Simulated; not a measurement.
# The cost of calculations on InBSiH6

InBSiH6 has 9 atoms, and is taken here as neutral and with spin multiplicity 1. A run at the CCSD(T)/def2-TZVPP level (207 basis functions) took 72 s, on 2 threads of an Arm Neoverse V2.

Neighbour distances include: In–Si 2.74 Å, In–B 2.53 Å, B–Si 1.89 Å, In–H 1.72 to 1.73 Å. Single points, run with an electronic-structure code. Settings: core potential. Each one ran with 2 threads of an Arm Neoverse V2.

| Method | Basis | Energy (hartree) | Correlation energy (hartree) | HOMO–LUMO gap (eV) | Dipole (D) | Wall time | Notes |
| --- | --- | --- | --- | --- | --- | --- | --- |
| LDA | def2-TZVPP (207 functions) | −506.22215 | – | 3.16 | – | 1.4 s |  |
| revPBE-D4 | def2-TZVPP (207 functions) | −508.04335 | – | 3.37 | – | 2.4 s |  |
| B97M-V | def2-TZVPP (207 functions) | −507.98583 | – | 3.50 | – | 11 s |  |
| r²SCAN-D4 | def2-TZVPP (207 functions) | −508.06552 | – | 3.73 | 1.06 | 5.5 s | also forces |
| BHLYP-D4 | def2-TZVPP (207 functions) | −507.94912 | – | 6.33 | – | 3.3 s |  |
| HSE06-D4 | def2-TZVPP (207 functions) | −507.87067 | – | 4.18 | – | 3.5 s |  |
| PBE0-D4 | def2-TZVPP (207 functions) | −507.88173 | – | 4.93 | – | 3.2 s |  |
| B2PLYP | def2-TZVPP (207 functions) | −507.66549 | – | – | – | 6.0 s | 10 frozen orbitals |
| MP2 | def2-QZVPP (389 functions) | −507.02405 | −0.74807 | – | – | 17 s | 10 frozen orbitals |
| RPA@PBE | def2-TZVPP (207 functions) | −507.14077 | −0.92543 | – | – | 6.0 s | 10 frozen orbitals |
| CCSD(T) | def2-TZVPP (207 functions) | −506.86716 | −0.60265 | – | – | 72 s | 10 frozen orbitals |

At the same numerical settings on the same kind of machine, B2PLYP/def2-TZVPP took about 4.1 times as long as LDA/def2-TZVPP, RPA@PBE/def2-TZVPP about 4.1 times and CCSD(T)/def2-TZVPP about 50 times. No ratio to LDA/def2-TZVPP is drawn for r²SCAN-D4/def2-TZVPP or MP2/def2-QZVPP, since the runs differ in settings.

The CCSD(T)/def2-TZVPP run was launched with `dft run in.yaml --threads 2 --pin off --events-out ev --progress --plain --max-ram 4352MiB`.

Each time is the wall time of a single run on a shared host, where other jobs can slow it. The program was a development build of December 2026, and later builds may differ in speed. Unless noted, its times include a search for a lower state from other starts. Results belong to these settings; their convergence is not shown here.
